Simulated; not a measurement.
# Timings for CaB3HO6: PBE and r²SCAN

The system is a periodic cell of composition CaB3HO6. A run at the r²SCAN level (44 atoms, 2×3×5 k mesh) finished in 6.0 min, on 1 thread of an Arm Neoverse V2. Every run below took under ten minutes.

Cell: 44 atoms, space group Pna2_1, edges of 13.614, 7.055 and 4.437 Å, angles of 90°, 9.69 Å³ per atom. Single points with forces, stress, populations and field gradients, run with an electronic-structure code. Settings: a 2×3×5 k mesh; no spin polarisation. Hardware for each run: 1 thread of an Arm Neoverse V2.

| Method | Basis | Gap (eV) | Pressure (GPa) | Largest force (eV/Å) | Wall time | Notes |
| --- | --- | --- | --- | --- | --- | --- |
| PBE | PAW, 420 eV | 5.63 | −0.5 | 0.086 | 3.3 min | also fields on a grid |
| r²SCAN | PAW, 500 eV | 6.12 | −4.8 | 0.392 | 6.0 min |  |

No cost ratio is given, since the runs differ in settings.

The r²SCAN run was launched with `dft run input.yaml --threads 1 --pin off --max-ram 2560MiB --backend cpu --events-out ev --progress --plain --runs-dir out`.

Each time is the wall time of a single run on a shared host, where other jobs can slow it. The program was a development build of December 2026, and later builds may differ in speed. Gaps are read on the k mesh, which can miss the band edges. Results belong to these settings; their convergence is not shown here.
